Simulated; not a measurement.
What PBE and CCSD(T) cost for C2H2O2

C2H2O2 has 6 atoms, and is taken here with a charge of +1 and with spin multiplicity 2. A run at the CCSD(T)/def2-TZVPP level (152 basis functions) finished in 53 s, on 2 threads of an Intel Xeon at 2.6 GHz.

Neighbour distances: C–O 1.18 to 1.50 Å, C–C 1.44 Å, C–H 1.08 Å. Single points, run with an electronic-structure code. Settings: unrestricted. Hardware for each run: 2 threads of an Intel Xeon at 2.6 GHz.

Method     Basis                       Energy (hartree)  Correlation energy (hartree)  Wall time  Notes
PBE-D4     def2-TZVPP (152 functions)  −227.26945        –                             2.0 s
r²SCAN-D4  def2-TZVPP (152 functions)  −227.39462        –                             3.7 s
B3LYP-D4   def2-TZVPP (152 functions)  −227.50612        –                             2.9 s
PBE0-D4    def2-TZVPP (152 functions)  −227.25600        –                             2.7 s
ωB97M-V    def2-TZVPP (152 functions)  −227.43146        –                             7.0 s
B2PLYP     def2-TZVPP (152 functions)  −227.33912        –                             4.1 s      4 frozen orbitals
MP2        def2-QZVPP (288 functions)  −227.07671        −0.76803                      23 s       4 frozen orbitals
CCSD(T)    def2-TZVPP (152 functions)  −227.07476        −0.77597                      53 s       4 frozen orbitals

No ratio to PBE-D4/def2-TZVPP is drawn for the higher levels, because of different settings or searches for a lower state.

The CCSD(T)/def2-TZVPP run was launched with:
    dft run in.yaml --threads 2 --pin off --events-out ev --progress --plain --max-ram 4352MiB

Times are wall-clock times, each measured once on a shared host, where other jobs can slow it. The times of the program are those of a development build of December 2026. Unless noted, its times include a search for a lower state from other starts. The results hold for the settings shown, and need not be converged.
